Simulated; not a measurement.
# How long does CCSD(T) take for C6H4N2S?

C6H4N2S (SMILES C=Cc1ncc(C#N)s1) has 13 atoms, and is taken here as neutral and with spin multiplicity 1. A run at the CCSD(T)/def2-SVP level (150 basis functions) took 2.2 min, on 2 threads of an Intel Xeon at 2.5 GHz (Skylake/Cascade Lake). Every run below took under five minutes.

Neighbour distances: C–S 1.74 to 1.76 Å, C–N 1.16 to 1.35 Å, C–C 1.34 to 1.46 Å, C–H 1.09 Å. Single points, run with an electronic-structure code. Each one ran with 2 threads of an Intel Xeon at 2.5 GHz (Skylake/Cascade Lake).

| Method | Basis | Energy (hartree) | Correlation energy (hartree) | Wall time | Notes |
| --- | --- | --- | --- | --- | --- |
| MP2 | def2-TZVPP (346 functions) | −737.54362 | −1.48814 | 67 s | 13 frozen orbitals |
| CCSD(T) | def2-SVP (150 functions) | −736.84750 | −1.31470 | 2.2 min | 13 frozen orbitals |

No ratio is drawn from the two times, since the runs differ in settings.

Another geometry was used too. Neighbour distances: C–S 1.73 to 1.76 Å, C–N 1.15 to 1.33 Å, C–C 1.33 to 1.44 Å, C–H 1.08 Å. Single point, run with an electronic-structure code. Settings: def2-SVP (150 functions); no search from other starts. r²SCAN-D4 took 7.2 s on 2 threads of an Intel Xeon at 2.5 GHz (Skylake/Cascade Lake). Result: energy −738.10169 hartree, HOMO–LUMO gap 3.31 eV.

The CCSD(T)/def2-SVP run was launched with `dft run input.yaml --threads 2 --pin off --max-ram 5220MiB --events-out events.jsonl --progress --plain --runs-dir runs`.

Each time is the wall time of a single run on a shared host, where other jobs can slow it. The program was a development build of December 2026, and later builds may differ in speed. Unless noted, its times include a search for a lower state from other starts. Results belong to these settings; their convergence is not shown here.
